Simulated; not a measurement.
# BaCd2Bi2 at 2 levels of theory: results, times and hardware

The system is a crystal of composition BaCd2Bi2. A run at the HSE06 level (5 atoms, 6×6×2 k mesh) took 57 s, on 4 threads of an Arm Neoverse V2. Every run below took under a minute.

Cell: 5 atoms, space group P-3m1, edges of 4.947, 4.947 and 8.213 Å, angles of 90°, 90° and 120°, 34.82 Å³ per atom. Single points with forces and stress, computed with an electronic-structure code. Settings: a 6×6×2 k mesh; no spin polarisation. Hardware for each run: 4 threads of an Arm Neoverse V2.

| Method | Basis | Gap (eV) | Pressure (GPa) | Largest force (eV/Å) | Wall time | Notes |
| --- | --- | --- | --- | --- | --- | --- |
| r²SCAN | PAW, 500 eV | none | 0.0 | 0.005 | 4.1 s |  |
| HSE06 | PAW, 420 eV | none | 0.0 | 0.037 | 57 s | also fields on a grid |

No cost ratio is given, since the runs differ in settings.

The HSE06 run was launched with `dft run input.yaml --threads 4 --pin off --max-ram 4608MiB --backend cpu --events-out ev --progress --plain --runs-dir out`.

Each time is the wall time of a single run on a shared host, where other jobs can slow it. The program was a development build of December 2026, and later builds may differ in speed. Results belong to these settings; their convergence is not shown here.
